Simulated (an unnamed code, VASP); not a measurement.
# What r²SCAN cost for Lu3Hg3

The system is a slab of composition Lu3Hg3. A run at the r²SCAN level (6 atoms, 5×5×1 shifted k mesh) needed 2.8 min in the unnamed code, on 2 threads of an Arm Neoverse N1, building on an earlier run.

Cell: 6 atoms, edges of 3.590, 5.077 and 22.077 Å, angles of 90°. Single point with forces and stress, run with VASP 6.6.1. Settings: plane waves to 520 eV with PAW (Hg, Lu); an 8×6×1 k mesh; no spin polarisation; PBEsol with 1 MPI rank on an AMD EPYC (Zen 5). Result: no gap, largest force 0.072 eV/Å.

Another structure of this composition: 6 atoms, edges of 3.519, 3.506 and 25.604 Å, angles of 90°, 90° and 90.2°. Single point with forces, stress, DOS, Bader charges, populations and fields on a grid, run with the unnamed code. Settings: plane waves to 500 eV with PAW; a 5×5×1 shifted k mesh; no spin polarisation; started from an earlier run. r²SCAN took 2.8 min on 2 threads of an Arm Neoverse N1. Result: no gap, largest force 0.886 eV/Å.

The forces show that the atoms are well away from equilibrium.

The r²SCAN run was launched with `dft run input.yaml --threads 2 --pin off --max-ram 2560MiB --backend cpu --events-out ev --progress --plain --runs-dir out`.

Each time is the wall time of a single run on a host shared with other jobs, which makes it rough. The times of the unnamed code are those of a development build of December 2026. The results hold for the settings shown, and need not be converged.
